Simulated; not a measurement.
# Timings for CH3FInO: HF and r²SCAN

CH3FInO has 7 atoms, and is taken here with a charge of +1 and with spin multiplicity 1. A run at the r²SCAN-D4/def2-SVP level (83 basis functions) took 0.83 s, on 2 threads of an Intel Xeon 6975P-C (Granite Rapids).

Neighbour distances: C–F 1.38 Å, C–O 1.40 Å, O–H 0.97 Å, C–H 1.10 Å. No bond of normal length joins CH3FO and In, which come within 2.65 Å. Single points, run with an electronic-structure code. Hardware for each run: 2 threads of an Intel Xeon 6975P-C (Granite Rapids).

| Method | Basis | Energy (hartree) | HOMO–LUMO gap (eV) | Wall time | Notes |
| --- | --- | --- | --- | --- | --- |
| r²SCAN-D4 | def2-SVP (83 functions) | −404.70217 | 5.32 | 0.83 s | no search from other starts; core potential |
| HF | STO-3G (45 functions) | −5893.77887 | – | 0.26 s |  |

No cost ratio is given, since the runs differ in settings.

The r²SCAN-D4/def2-SVP run was launched with `dft run input.yaml --threads 2 --pin off --max-ram 4350MiB --events-out events.jsonl --progress --plain --runs-dir runs`.

Each time is the wall time of a single run on a host shared with other jobs, which makes it rough. The times of the program are those of a development build of December 2026. Unless noted, its times include a search for a lower state from other starts. Results belong to these settings; their convergence is not shown here.
